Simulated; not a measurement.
# What PBE and r²SCAN cost for C16SO31

The system is a supercell of composition C16SO31. A run at the r²SCAN level (48 atoms, 2×2×2 k mesh) needed 2.3 min, on 1 thread of an Arm Neoverse V2. Every run below took under five minutes.

Starting cell: 48 atoms, edges of 8.454, 8.454 and 9.376 Å, angles of 90°, 13.96 Å³ per atom. Relaxation of the atoms, computed with an electronic-structure code. Further output: populations and field gradients. Settings: plane waves to 420 eV with PAW; a 2×2×2 k mesh; no spin polarisation. PBE took 3.3 min on 1 thread of an Arm Neoverse V2. Result: gap 5.05 eV.

Cell: 48 atoms, edges of 8.454, 8.454 and 9.376 Å, angles of 90°, 13.96 Å³ per atom. Its atoms' positions may differ from those above. Single point with forces, stress, populations and field gradients, computed with an electronic-structure code. Settings: plane waves to 500 eV with PAW; a 2×2×2 k mesh; no spin polarisation. r²SCAN took 2.3 min on 1 thread of an Arm Neoverse V2. Result: gap 5.51 eV, pressure −1.5 GPa, largest force 0.891 eV/Å.

The forces show that the atoms are well away from equilibrium.

The r²SCAN run was launched with `dft run input.yaml --threads 1 --pin off --max-ram 3072MiB --backend cpu --events-out ev --progress --plain --runs-dir out`.

Each time is the wall time of a single run on a shared host, where other jobs can slow it. The times of the program are those of a development build of December 2026. Gaps lie between the cell's highest filled and lowest empty level on the k mesh. Results belong to these settings; their convergence is not shown here.
